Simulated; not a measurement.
How long does r²SCAN take for CHCuFSi?

CHCuFSi (SMILES F[SiH]=[C+][Cu]) has 5 atoms, and is taken here with a charge of +1 and with spin multiplicity 1. A run at the r²SCAN-D4/def2-SVP level (82 basis functions) finished in 2.4 s, on 1 thread of an Arm Neoverse V2. Every run below took under ten seconds.

Neighbour distances: Cu–C 1.90 Å, Si–F 1.58 Å, Si–C 1.78 Å, Si–H 1.44 Å. Single points, run with an electronic-structure code. Each one ran with 1 thread of an Arm Neoverse V2.

Method     Basis                    Energy (hartree)  Wall time  Notes
r²SCAN-D4  def2-SVP (82 functions)  −2067.63267       2.4 s      no search from other starts
HF         STO-3G (38 functions)    −2041.60176       1.8 s

No cost ratio is given, since the runs differ in settings.

The r²SCAN-D4/def2-SVP run was launched with:
    dft run input.yaml --threads 1 --pin off --max-ram 2610MiB --events-out events.jsonl --progress --plain --runs-dir runs

Times are wall-clock times, each measured once on a host shared with other jobs, which makes it rough. The program was a development build of December 2026, and later builds may differ in speed. Unless noted, its times include a search for a lower state from other starts. The results hold for the settings shown, and need not be converged.
